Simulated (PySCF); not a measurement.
# The cost of calculations on C4H2F2Se2

C4H2F2Se2 (SMILES FC1=C[Se]C(F)=C[Se]1) has 10 atoms, and is taken here as neutral and with spin multiplicity 1. A TDDFT calculation at the PBE0/def2-SVPD level (224 basis functions) took 98 s in PySCF, on 1 thread of an Arm Neoverse N1. Every run below took under five minutes.

Neighbour distances: C–Se 1.90 to 1.91 Å, C–F 1.34 Å, C–C 1.33 Å, C–H 1.08 Å. TDDFT calculations with polarisability, run with PySCF 2.14.0 (with in-house routines). Settings: density fitting. Each run used 1 thread of an Arm Neoverse N1.

| Method | Basis | Lowest singlet excitation (eV) | HOMO–LUMO gap (eV) | Wall time | Notes |
| --- | --- | --- | --- | --- | --- |
| BLYP | 6-31G (112 functions) | 3.54 | 3.42 | 35 s | 6 singlets |
| PBE0 | def2-SVPD (224 functions) | 3.82 | 5.18 | 98 s | 6 singlets and 2 triplets |

No ratio is drawn from the two times, since the runs differ in settings.

Times are wall-clock times, each measured once on a host shared with other jobs, which makes it rough. Results belong to these settings; their convergence is not shown here.
